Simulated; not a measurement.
How long does r²SCAN take for GaAlBSiH4?

GaAlBSiH4 has 8 atoms, and is taken here with a charge of +1 and with spin multiplicity 1. A run at the r²SCAN-D4/def2-SVP level (102 basis functions) finished in 2.2 s, on 2 threads of an Intel Xeon Platinum 8259CL (Cascade Lake). Every run below took under ten seconds.

Neighbour distances include: Ga–Si 2.89 Å, Al–Si 2.42 Å, Al–B 2.07 Å, Si–H 1.56 Å. No bond of normal length joins GaAlBSiH3 and H, which come within 2.02 Å. Single points, run with an electronic-structure code. Hardware for each run: 2 threads of an Intel Xeon Platinum 8259CL (Cascade Lake).

Method     Basis                     Energy (hartree)  HOMO–LUMO gap (eV)  Wall time  Notes
r²SCAN-D4  def2-SVP (102 functions)  −2483.14948       2.07                2.2 s      no search from other starts
HF         STO-3G (45 functions)     −2451.82856       –                   2.1 s

No ratio is drawn from the two times, since the runs differ in settings.

The r²SCAN-D4/def2-SVP run was launched with:
    dft run input.yaml --threads 2 --pin off --max-ram 4350MiB --events-out events.jsonl --progress --plain --runs-dir runs

Times are wall-clock times, each measured once on a host shared with other jobs, which makes it rough. The program was a development build of December 2026, and later builds may differ in speed. Unless noted, its times include a search for a lower state from other starts. The results hold for the settings shown, and need not be converged.
